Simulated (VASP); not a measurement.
# LiTi2P3O12: results and run times by method

The system is a periodic cell of composition LiTi2P3O12. A run at the r²SCAN level (36 atoms, 3×3×3 k mesh) needed 4.3 min in VASP, on one NVIDIA H100 GPU and 4 MPI ranks on an AMD EPYC 7R13 (Zen 3). Every run below took under five minutes.

Cell: 36 atoms, space group R-3c, edges of 8.612 Å, angles of 60.1°, 12.57 Å³ per atom. Single points with forces, stress and field gradients, run with VASP 6.6.1. Settings: no spin polarisation.

| Method | Basis | k mesh | Gap (eV) | Pressure (GPa) | Largest force (eV/Å) | Wall time | Hardware |
| --- | --- | --- | --- | --- | --- | --- | --- |
| PBE | PAW (Li_sv, O, P, Ti_sv), 650 eV | 3×3×3 shifted | 2.50 | −0.5 | 0.034 | 3.2 min | 1 × NVIDIA H100 + 1 MPI rank, AMD EPYC 7R13 (Zen 3) |
| r²SCAN | PAW (Li_sv, O, P, Ti_sv), 720 eV | 3×3×3 | 2.89 | −5.8 | 0.520 | 4.3 min | 1 × NVIDIA H100 + 4 MPI ranks, AMD EPYC 7R13 (Zen 3) |

No ratio is drawn from the two times, since the runs differ in hardware and settings. The time of r²SCAN includes a first step with PBE, which took 1.7 min. A busy host probably lengthened the runs of PBE and r²SCAN.

Each step of the r²SCAN run was launched with `mpirun -np 4 vasp_std > vasp.out`.

Each time is the wall time of a single run on a host shared with other jobs, which makes it rough. Other jobs may have used the GPU too. Gaps are read on the k mesh, which can miss the band edges. The results hold for the settings shown, and need not be converged.
